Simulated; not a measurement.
# What PBE and CCSD(T) cost for Sn4F2

Sn4F2 has 6 atoms, and is taken here as neutral and with spin multiplicity 1. A run at the CCSD(T)/def2-SVP level (132 basis functions) finished in 53 s, on 4 threads of an Arm Neoverse V2, building on an earlier run. Every run below took under a minute.

Neighbour distances: Sn–Sn 2.82 to 3.12 Å, Sn–F 2.18 to 2.30 Å. Single points, run with an electronic-structure code. Settings: no search from other starts; core potential; started from an earlier run. Each one ran with 4 threads of an Arm Neoverse V2.

| Method | Basis | Energy (hartree) | Correlation energy (hartree) | HOMO–LUMO gap (eV) | Dipole (D) | Wall time | Notes |
| --- | --- | --- | --- | --- | --- | --- | --- |
| LDA | def2-TZVP (262 functions) | −1054.59954 | – | 1.22 | – | 2.2 s |  |
| PBE-D4 | def2-TZVP (262 functions) | −1056.99819 | – | 1.28 | 0.48 | 4.6 s | also forces |
| r²SCAN-D4 | def2-TZVP (262 functions) | −1057.40770 | – | 1.51 | – | 8.5 s |  |
| HF | def2-TZVP (262 functions) | −1052.49629 | – | 6.48 | – | 6.0 s |  |
| PBE0-D4 | def2-TZVP (262 functions) | −1057.00081 | – | 2.60 | – | 9.5 s |  |
| r²SCANh-D4 | def2-TZVP (262 functions) | −1057.34436 | – | 2.01 | – | 12 s |  |
| MP2 | def2-TZVP (262 functions) | −1054.26110 | −1.76479 | – | – | 12 s | 18 frozen orbitals |
| CCSD(T) | def2-SVP (132 functions) | −1053.04283 | −0.82000 | – | – | 53 s | 18 frozen orbitals |

No ratio to PBE-D4/def2-TZVP is drawn for the higher levels, since the runs differ in settings.

The CCSD(T)/def2-SVP run was launched with `dft run in.yaml --threads 4 --pin off --events-out ev --progress --plain --max-ram 4787MiB`.

Times are wall-clock times, each measured once on a shared host, where other jobs can slow it. The program was a development build of December 2026, and later builds may differ in speed. Results belong to these settings; their convergence is not shown here.
